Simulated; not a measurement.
# C5H9PSi: results and run times by method

C5H9PSi (SMILES CC1=C[SiH](P)C=C1) has 16 atoms, and is taken here as neutral and with spin multiplicity 1. A run at the CCSD(T)/def2-SVP level (151 basis functions) needed 30 s, on 4 threads of an Arm Neoverse V1.

Neighbour distances include: Si–P 2.29 Å, Si–C 1.87 to 1.88 Å, C–C 1.35 to 1.50 Å, P–H 1.43 Å. Single points, computed with an electronic-structure code. Each run used 4 threads of an Arm Neoverse V1.
- PBE0 (def2-SVPD, 220 functions; also forces): 6.9 s; energy −825.95682 hartree, HOMO–LUMO gap 5.19 eV, dipole 1.18 D
- MP2 (def2-TZVPP, 365 functions; 15 frozen orbitals): 13 s; energy −825.39999 hartree, correlation energy −1.08063 hartree
- CCSD(T) (def2-SVP, 151 functions; 15 frozen orbitals): 30 s; energy −824.88224 hartree, correlation energy −0.99537 hartree

No ratio to PBE0/def2-SVPD is drawn for MP2/def2-TZVPP or CCSD(T)/def2-SVP, since the runs differ in settings.

Another geometry was used too. Neighbour distances include: Si–P 2.25 Å, Si–C 1.88 to 1.89 Å, C–C 1.34 to 1.49 Å, P–H 1.39 Å. Single point, run with an electronic-structure code. Settings: def2-SVP (151 functions); no search from other starts. r²SCAN-D4 took 2.2 s on 4 threads of an Arm Neoverse V1. Result: energy −826.25542 hartree.

The CCSD(T)/def2-SVP run was launched with `dft run input.yaml --threads 4 --pin off --max-ram 7830MiB --events-out events.jsonl --progress --plain --runs-dir runs`.

Times are wall-clock times, each measured once on a host shared with other jobs, which makes it rough. The program was a development build of December 2026, and later builds may differ in speed. Unless noted, its times include a search for a lower state from other starts. Results belong to these settings; their convergence is not shown here.
